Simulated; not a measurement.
# What r²SCAN and HSE06 cost for Mo32CuS64

The system is a supercell of composition Mo32CuS64. A run at the HSE06 level (97 atoms, 1×1×1 shifted k mesh) took 1.7 min, on one NVIDIA H100 GPU and 4 threads of an AMD EPYC 7R13 (Zen 3).

Cell: 97 atoms, edges of 12.489, 12.489 and 12.083 Å, angles of 90°, 90° and 120°, 16.83 Å³ per atom. Single points with forces, computed with an electronic-structure code. Settings: a 1×1×1 shifted k mesh; spin-polarised; total moment held. Each one ran with one NVIDIA H100 GPU and 4 threads of an AMD EPYC 7R13 (Zen 3).

| Method | Basis | Gap (eV) | Largest force (eV/Å) | Net moment (μB) | Wall time |
| --- | --- | --- | --- | --- | --- |
| r²SCAN | PAW (an earlier set), 500 eV | 0.08 | 0.214 | 1.00 | 25 s |
| HSE06 | PAW (an earlier set), 420 eV | – | 0.594 | – | 1.7 min |

No cost ratio is given, since the runs differ in settings. At one k point in this cell, the results of HSE06 may be off.

Each time is the wall time of a single run on a host shared with other jobs, which makes it rough. Other jobs may have used the GPU too. The times of the program are those of a development build of December 2026. With spin, its times can include a search for a lower state. Gaps lie between the cell's highest filled and lowest empty level on the k mesh. The results hold for the settings shown, and need not be converged.
